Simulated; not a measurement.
# The cost of calculations on C6H8OSi

C6H8OSi (SMILES C=CO[SiH]1C=CC=C1) has 16 atoms, and is taken here as neutral and with spin multiplicity 1. A run at the CCSD(T)/def2-SVP level (156 basis functions) finished in 48 s, on 4 threads of an Arm Neoverse V1. Every run below took under a minute.

Neighbour distances include: Si–O 1.69 Å, Si–C 1.87 Å, C–O 1.35 Å, C–C 1.34 to 1.49 Å. Single points, computed with an electronic-structure code. Hardware for each run: 4 threads of an Arm Neoverse V1.

| Method | Basis | Energy (hartree) | Correlation energy (hartree) | Wall time | Notes |
| --- | --- | --- | --- | --- | --- |
| MP2 | def2-TZVPP (371 functions) | −597.06994 | −1.29686 | 13 s | 12 frozen orbitals |
| CCSD(T) | def2-SVP (156 functions) | −596.48199 | −1.16468 | 48 s | 12 frozen orbitals |

No ratio is drawn from the two times, since the runs differ in settings.

Another geometry was used too. Neighbour distances include: Si–O 1.63 Å, Si–C 1.88 to 1.89 Å, C–O 1.35 Å, C–C 1.32 to 1.46 Å. Single point, computed with an electronic-structure code. Settings: def2-SVP (156 functions); no search from other starts. r²SCAN-D4 took 2.4 s on 4 threads of an Arm Neoverse V1. Result: energy −597.60933 hartree.

The CCSD(T)/def2-SVP run was launched with `dft run input.yaml --threads 4 --pin off --max-ram 7830MiB --events-out events.jsonl --progress --plain --runs-dir runs`.

Each time is the wall time of a single run on a shared host, where other jobs can slow it. The program was a development build of December 2026, and later builds may differ in speed. Unless noted, its times include a search for a lower state from other starts. The results hold for the settings shown, and need not be converged.
